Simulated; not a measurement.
# The cost of calculations on C3H9NSi3

C3H9NSi3 (SMILES N#CC=C[SiH]([SiH3])[SiH3]) has 16 atoms, and is taken here as neutral and with spin multiplicity 1. A run at the r²SCAN-D4/def2-SVP level (155 basis functions) took 1.9 s, on 4 threads of an Arm Neoverse V2. Every run below took under ten seconds.

Neighbour distances include: Si–Si 2.33 Å, Si–C 1.89 Å, C–N 1.15 Å, C–C 1.34 to 1.40 Å. Single points, computed with an electronic-structure code. Each one ran with 4 threads of an Arm Neoverse V2.
- r²SCAN-D4 (def2-SVP, 155 functions; no search from other starts): 1.9 s; energy −1042.32563 hartree
- HF (STO-3G, 56 functions): 0.22 s; energy −1027.98464 hartree

No ratio is drawn from the two times, since the runs differ in settings.

The r²SCAN-D4/def2-SVP run was launched with `dft run input.yaml --threads 4 --pin off --max-ram 7830MiB --events-out events.jsonl --progress --plain --runs-dir runs`.

Each time is the wall time of a single run on a host shared with other jobs, which makes it rough. The program was a development build of December 2026, and later builds may differ in speed. Unless noted, its times include a search for a lower state from other starts. Results belong to these settings; their convergence is not shown here.
